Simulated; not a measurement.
# Ag2Cu: results and run times by method

Ag2Cu has 3 atoms, and is taken here as neutral and with spin multiplicity 4, which need not be its ground state. A run at the CCSD(T)/def2-TZVP level (125 basis functions) finished in 21 s, on 4 threads of an Intel Xeon at 2.6 GHz, building on an earlier run. Every run below took under a minute.

Neighbour distances: Ag–Ag 2.89 Å, Ag–Cu 2.72 Å. Single points, computed with an electronic-structure code. Settings: unrestricted; no search from other starts. Each run used 4 threads of an Intel Xeon at 2.6 GHz.

| Method | Basis | Energy (hartree) | Correlation energy (hartree) | Wall time | Notes |
| --- | --- | --- | --- | --- | --- |
| BLYP-D4 | def2-TZVP (125 functions) | −1934.49986 | – | 2.2 s | core potential; started from an earlier run |
| PBE-D4 | def2-TZVP (125 functions) | −1934.24172 | – | 2.0 s | core potential; started from an earlier run |
| r²SCAN-D4 | def2-TZVP (125 functions) | −1934.53620 | – | 3.8 s | core potential; started from an earlier run |
| HF | STO-3G (72 functions) | −11913.62549 | – | 9.5 s |  |
| B3LYP-D4 | def2-TZVP (125 functions) | −1934.61078 | – | 3.2 s | core potential; started from an earlier run |
| LC-ωPBE | def2-TZVP (125 functions) | −1934.25202 | – | 5.5 s | core potential; started from an earlier run |
| r²SCAN0-D4 | def2-TZVP (125 functions) | −1934.39771 | – | 5.5 s | core potential; started from an earlier run |
| PBE-QIDH | def2-TZVP (125 functions) | −1933.64107 | – | 4.2 s | 9 frozen orbitals; core potential; started from an earlier run |
| RPA@PBE | def2-TZVP (125 functions) | −1932.79242 | −1.77867 | 3.5 s | 9 frozen orbitals; core potential; started from an earlier run |
| CCSD(T) | def2-TZVP (125 functions) | −1932.40855 | −1.27811 | 21 s | 9 frozen orbitals; core potential; started from an earlier run |

No ratio to PBE-D4/def2-TZVP is drawn for the higher levels, because of different settings or a start from an earlier run. ⟨S²⟩ of the unrestricted determinant reaches 5.68, against 3.75 for a pure spin state.

The CCSD(T)/def2-TZVP run was launched with `dft run in.yaml --threads 4 --pin off --events-out ev --progress --plain --max-ram 3916MiB`.

Times are wall-clock times, each measured once on a shared host, where other jobs can slow it. The times of the program are those of a development build of December 2026. Results belong to these settings; their convergence is not shown here.
